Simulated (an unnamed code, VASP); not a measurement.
# The cost of calculations on ZnIn14P16

The system is a supercell of composition ZnIn14P16 with a charge of −4 per cell. A run at the PBE0 level (31 atoms, 1×1×1 k mesh) needed 7.4 min in VASP, with 1 MPI rank on an Intel Xeon Platinum 8559C (Emerald Rapids).

Cell: 31 atoms, edges of 10.233 Å, angles of 109.5°, 26.61 Å³ per atom. Single points with forces and stress, computed with VASP 6.6.1. Settings: plane waves to 400 eV with PAW (In_d, P, Zn); a 1×1×1 k mesh; no spin polarisation.

| Method | Largest force (eV/Å) | Wall time | Hardware | Notes |
| --- | --- | --- | --- | --- |
| PBE | 0.011 | 2.9 min | 1 MPI rank, Intel Xeon (Emerald Rapids) |  |
| PBE0 | 0.265 | 7.4 min | 1 MPI rank, Intel Xeon Platinum 8559C (Emerald Rapids) | PRECFOCK = Fast |

No ratio is drawn from the two times, since the runs differ in hardware. The time of PBE0 includes a first step with PBE, which took 2.0 min.

Cell: 31 atoms, edges of 10.233 Å, angles of 109.5°, 26.61 Å³ per atom. Its atoms' positions may differ from those above. Single points with forces, computed with the unnamed code. Settings: no spin polarisation. Hardware for each run: 8 threads of an Arm Neoverse V2.

| Method | Basis | k mesh | Gap (eV) | Largest force (eV/Å) |
| --- | --- | --- | --- | --- |
| PBE | PAW (an earlier set), 420 eV | 2×2×2 shifted | 1.55 | 0.105 |
| r²SCAN | PAW (an earlier set), 500 eV | 1×1×1 shifted | 1.83 | 0.227 |

Each step of the PBE0 run was launched with `mpirun -np 1 vasp_gam > vasp.out`.

Each time is the wall time of a single run on a shared host, where other jobs can slow it. The unnamed code was a development build of December 2026. Gaps lie between the cell's highest filled and lowest empty level on the k mesh. The 1×1×1 mesh is coarse, and a denser one would cost more. The results hold for the settings shown, and need not be converged.
